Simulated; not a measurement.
# Timings for C2H10NPSi: r²SCAN, CCSD(T) and more

C2H10NPSi (SMILES C[Si](C)(N)P) has 15 atoms, and is taken here as neutral and with spin multiplicity 1. A run at the CCSD(T)/def2-SVP level (128 basis functions) took 18 s, on 2 threads of an Intel Xeon at 2.7 GHz.

Neighbour distances include: Si–P 2.29 Å, Si–N 1.75 Å, Si–C 1.89 to 1.90 Å, P–H 1.44 Å. Single points, run with an electronic-structure code. Each run used 2 threads of an Intel Xeon at 2.7 GHz.
- PBE0 (def2-SVPD, 188 functions; also forces): 7.8 s; energy −767.18609 hartree, HOMO–LUMO gap 7.09 eV, dipole 2.21 D
- MP2 (def2-TZVPP, 317 functions; 13 frozen orbitals): 15 s; energy −766.67130 hartree, correlation energy −0.85931 hartree
- CCSD(T) (def2-SVP, 128 functions; 13 frozen orbitals): 18 s; energy −766.21425 hartree, correlation energy −0.78249 hartree

No ratio to PBE0/def2-SVPD is drawn for MP2/def2-TZVPP or CCSD(T)/def2-SVP, since the runs differ in settings.

Another geometry was used too. Neighbour distances include: Si–P 2.26 Å, Si–N 1.73 Å, Si–C 1.90 to 1.92 Å, P–H 1.38 Å. Single point, computed with an electronic-structure code. Settings: def2-SVP (128 functions); no search from other starts. r²SCAN-D4 took 2.5 s on 2 threads of an Intel Xeon at 2.7 GHz. Result: energy −767.44644 hartree.

The CCSD(T)/def2-SVP run was launched with `dft run input.yaml --threads 2 --pin off --max-ram 4350MiB --events-out events.jsonl --progress --plain --runs-dir runs`.

Each time is the wall time of a single run on a shared host, where other jobs can slow it. The program was a development build of December 2026, and later builds may differ in speed. Unless noted, its times include a search for a lower state from other starts. The results hold for the settings shown, and need not be converged.
